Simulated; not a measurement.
# How long does r²SCAN take for C4H2Li?

C4H2Li (SMILES [Li]1[C]23C4C2[C]143) has 7 atoms, and is taken here as neutral and with spin multiplicity 2. A run at the r²SCAN-D4/def2-SVP level (75 basis functions) finished in 4.5 s, on 1 thread of an Arm Neoverse V1.

Neighbour distances: C–C 1.46 to 1.87 Å, Li–C 1.96 Å, C–H 1.07 Å. Single points, run with an electronic-structure code. Settings: unrestricted. Each one ran with 1 thread of an Arm Neoverse V1.

| Method | Basis | Energy (hartree) | Wall time | Notes |
| --- | --- | --- | --- | --- |
| r²SCAN-D4 | def2-SVP (75 functions) | −160.69785 | 4.5 s | no search from other starts |
| HF | STO-3G (27 functions) | −157.82190 | 0.38 s |  |

No ratio is drawn from the two times, since the runs differ in settings.

The r²SCAN-D4/def2-SVP run was launched with `dft run input.yaml --threads 1 --pin off --max-ram 2610MiB --events-out events.jsonl --progress --plain --runs-dir runs`.

Each time is the wall time of a single run on a shared host, where other jobs can slow it. The program was a development build of December 2026, and later builds may differ in speed. Unless noted, its times include a search for a lower state from other starts. The results hold for the settings shown, and need not be converged.
